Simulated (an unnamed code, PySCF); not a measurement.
# C4H10AlCl: results and run times by method

C4H10AlCl (SMILES C[C](C)(C)[AlH][Cl]) has 16 atoms, and is taken here as neutral and with spin multiplicity 1.

Neighbour distances include: Al–Cl 2.02 Å, Al–C 2.03 Å, C–C 1.53 to 1.54 Å, Al–H 1.54 Å. Single points, computed with the unnamed code. Hardware for each run: 2 threads of an Intel Xeon Platinum 8488C (Sapphire Rapids).

| Method | Basis | Energy (hartree) | Wall time | Notes |
| --- | --- | --- | --- | --- |
| r²SCAN-D4 | def2-SVP (142 functions) | −860.64250 | 1.9 s | no search from other starts |
| HF | STO-3G (48 functions) | −849.15646 | 0.24 s |  |

No ratio is drawn from the two times, since the runs differ in settings.

Neighbour distances include: Al–Cl 2.02 Å, Al–C 2.03 Å, C–C 1.53 to 1.54 Å, Al–H 1.54 Å. NMR calculation with field gradients and fields on a grid, run with PySCF 2.14.0 (with in-house routines). Settings: pcSseg-1 (166 functions); density fitting; PBE0. Result: mean C shielding 157.4 ppm, mean H shielding 30.21 ppm, HOMO–LUMO gap 5.95 eV.

The r²SCAN-D4/def2-SVP run was launched with `dft run input.yaml --threads 2 --pin off --max-ram 4350MiB --events-out events.jsonl --progress --plain --runs-dir runs`.

Each time is the wall time of a single run on a shared host, where other jobs can slow it. The times of the unnamed code are those of a development build of December 2026. Unless noted, its times include a search for a lower state from other starts. The results hold for the settings shown, and need not be converged.
